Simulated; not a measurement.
# C2H4GeN: results and run times by method

C2H4GeN has 8 atoms, and is taken here as neutral and with spin multiplicity 2. A run at the MP2/def2-SVP level (94 basis functions) finished in 3.9 s, on 1 thread of an Arm Neoverse V1. Every run below took under ten seconds.

Neighbour distances include: Ge–N 1.96 Å, Ge–C 2.00 to 2.29 Å, C–N 1.25 Å, C–C 1.53 Å. Single points, computed with an electronic-structure code. Settings: def2-SVP (94 functions); unrestricted. Each one ran with 1 thread of an Arm Neoverse V1.

| Method | Energy (hartree) | Correlation energy (hartree) | Wall time | Notes |
| --- | --- | --- | --- | --- |
| PBE | −2209.41978 | – | 3.9 s |  |
| HF | −2207.41175 | – | 5.4 s |  |
| B3LYP | −2209.94478 | – | 6.0 s |  |
| MP2 | −2208.03991 | −0.62817 | 3.9 s | 12 frozen orbitals |

No ratio to PBE is drawn for B3LYP or MP2, because of searches for a lower state.

The MP2 run was launched with `dft run in.yaml --threads 1 --pin off --max-ram 3480MiB --events-out events.jsonl --progress --plain --runs-dir runs`.

Times are wall-clock times, each measured once on a host shared with other jobs, which makes it rough. The program was a development build of December 2026, and later builds may differ in speed. Unless noted, its times include a search for a lower state from other starts. Results belong to these settings; their convergence is not shown here.
